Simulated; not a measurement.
What PBE0 and B2PLYP cost for InN2H4Cl

InN2H4Cl (SMILES [NH2][In]([NH2])[Cl]) has 8 atoms, and is taken here as neutral and with spin multiplicity 3, which need not be its ground state. A run at the B2PLYP/def2-TZVP level (173 basis functions) took 29 s, on 4 threads of an Arm Neoverse N1. Every run below took under a minute.

Neighbour distances: In–Cl 2.36 Å, In–N 2.02 Å, N–H 1.02 Å. Single point, computed with an electronic-structure code. Settings: def2-TZVPD (212 functions); unrestricted; core potential. PBE0 took 22 s on 2 threads of an Arm Neoverse V2. Result: energy −761.95552 hartree.

Another geometry was used too. Neighbour distances: In–Cl 2.34 Å, In–N 2.01 Å, N–H 1.01 Å. Single point with forces, computed with an electronic-structure code. Settings: def2-TZVP (173 functions); unrestricted; no search from other starts; core potential. B2PLYP (11 frozen orbitals) took 29 s on 4 threads of an Arm Neoverse N1. Result: energy −761.77383 hartree.

The B2PLYP/def2-TZVP run was launched with:
    dft run in.yaml --threads 4 --pin off --events-out ev --progress --plain --max-ram 10444MiB

Each time is the wall time of a single run on a host shared with other jobs, which makes it rough. The program was a development build of December 2026, and later builds may differ in speed. Unless noted, its times include a search for a lower state from other starts. The results hold for the settings shown, and need not be converged.
